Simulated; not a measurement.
C3H10BNO2 at 3 levels of theory: results, times and hardware

C3H10BNO2 (SMILES CCCNB(O)O) has 17 atoms, and is taken here as neutral and with spin multiplicity 1. A run at the CCSD(T)/def2-SVP level (148 basis functions) needed 42 s, on 4 threads of an Arm Neoverse V1. Every run below took under a minute.

Neighbour distances include: C–N 1.45 Å, B–O 1.37 to 1.38 Å, C–C 1.52 to 1.53 Å, B–N 1.42 Å. Single points, computed with an electronic-structure code. Each one ran with 4 threads of an Arm Neoverse V1.

Method   Basis                       Energy (hartree)  Correlation energy (hartree)  Wall time  Notes
MP2      def2-TZVPP (357 functions)  −349.90143        −1.31287                      9.9 s      7 frozen orbitals
CCSD(T)  def2-SVP (148 functions)    −349.33211        −1.14688                      42 s       7 frozen orbitals

No cost ratio is given, since the runs differ in settings.

Another geometry was used too. Neighbour distances include: C–N 1.45 Å, B–O 1.36 to 1.38 Å, C–C 1.52 to 1.53 Å, B–N 1.41 Å. Single point, computed with an electronic-structure code. Settings: def2-SVP (148 functions); no search from other starts. r²SCAN-D4 took 1.9 s on 4 threads of an Arm Neoverse V1. Result: energy −350.08338 hartree.

The CCSD(T)/def2-SVP run was launched with:
    dft run input.yaml --threads 4 --pin off --max-ram 7830MiB --events-out events.jsonl --progress --plain --runs-dir runs

Each time is the wall time of a single run on a host shared with other jobs, which makes it rough. The times of the program are those of a development build of December 2026. Unless noted, its times include a search for a lower state from other starts. Results belong to these settings; their convergence is not shown here.
